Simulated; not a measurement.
# C2H12FNSi at 12 levels of theory: results, times and hardware

C2H12FNSi has 17 atoms, and is taken here as neutral and with spin multiplicity 1. A run at the CCSD(T)/def2-TZVPP level (334 basis functions) finished in 11 s, on one NVIDIA H100 GPU and 4 threads of an AMD EPYC 7R13 (Zen 3).

Neighbour distances include: Si–C 1.87 Å, Si–H 1.49 to 1.50 Å, F–H 0.97 Å, N–H 1.01 to 1.02 Å. No bond of normal length joins C2H8Si, NH3 and HF, which come within 1.60 Å. The geometry need not be a minimum. Single points, computed with an electronic-structure code.

| Method | Basis | Energy (hartree) | Correlation energy (hartree) | HOMO–LUMO gap (eV) | Wall time | Hardware | Notes |
| --- | --- | --- | --- | --- | --- | --- | --- |
| LDA | def2-TZVPP (334 functions) | −524.59326 | – | – | 1.8 s | 1 × NVIDIA H100 + 4 threads, AMD EPYC 7R13 (Zen 3) |  |
| PBE-D4 | def2-TZVPP (334 functions) | −527.23964 | – | – | 2.3 s | 1 × NVIDIA H100 + 4 threads, AMD EPYC 7R13 (Zen 3) |  |
| B97M-V | def2-TZVPP (334 functions) | −527.55338 | – | – | 3.8 s | 1 × NVIDIA H100 + 4 threads, AMD EPYC 7R13 (Zen 3) |  |
| r²SCAN-D4 | def2-TZVPP (334 functions) | −527.52028 | – | – | 2.9 s | 1 × NVIDIA H100 + 4 threads, AMD EPYC 7R13 (Zen 3) |  |
| HF | STO-3G (41 functions) | −519.13902 | – | – | 0.15 s | 4 threads, AMD EPYC 7R13 (Zen 3) |  |
| B3LYP-D4 | def2-TZVPP (334 functions) | −527.72914 | – | – | 2.6 s | 1 × NVIDIA H100 + 4 threads, AMD EPYC 7R13 (Zen 3) |  |
| PBE0-D4 | def2-TZVPP (334 functions) | −527.29290 | – | 8.97 | 2.8 s | 1 × NVIDIA H100 + 4 threads, AMD EPYC 7R13 (Zen 3) |  |
| ωB97M-V | def2-TZVPP (334 functions) | −527.52944 | – | – | 4.4 s | 1 × NVIDIA H100 + 4 threads, AMD EPYC 7R13 (Zen 3) |  |
| PBE-QIDH | def2-TZVPP (334 functions) | −527.17463 | – | – | 4.2 s | 1 × NVIDIA H100 + 4 threads, AMD EPYC 7R13 (Zen 3) | 9 frozen orbitals |
| MP2 | def2-QZVPP (658 functions) | −526.79166 | −1.08554 | – | 4.4 s | 1 × NVIDIA H100 + 4 threads, AMD EPYC 7R13 (Zen 3) | 9 frozen orbitals |
| RPA@PBE | def2-TZVPP (334 functions) | −527.32206 | −1.69252 | – | 4.2 s | 1 × NVIDIA H100 + 4 threads, AMD EPYC 7R13 (Zen 3) | 9 frozen orbitals |
| CCSD(T) | def2-TZVPP (334 functions) | −526.79201 | −1.10620 | – | 11 s | 1 × NVIDIA H100 + 4 threads, AMD EPYC 7R13 (Zen 3) | 9 frozen orbitals |

No ratio to PBE-D4/def2-TZVPP is drawn for the higher levels, because of different settings or a GPU on a shared host.

The CCSD(T)/def2-TZVPP run was launched with `dft run in.yaml --threads 4 --pin off --events-out ev --progress --plain --max-ram 46080MiB --backend cuda --devices 0, --max-vram 37GiB`.

Each time is the wall time of a single run on a host shared with other jobs, which makes it rough. Other jobs may have used the GPU too. The program was a development build of December 2026, and later builds may differ in speed. Unless noted, its times include a search for a lower state from other starts. Results belong to these settings; their convergence is not shown here.
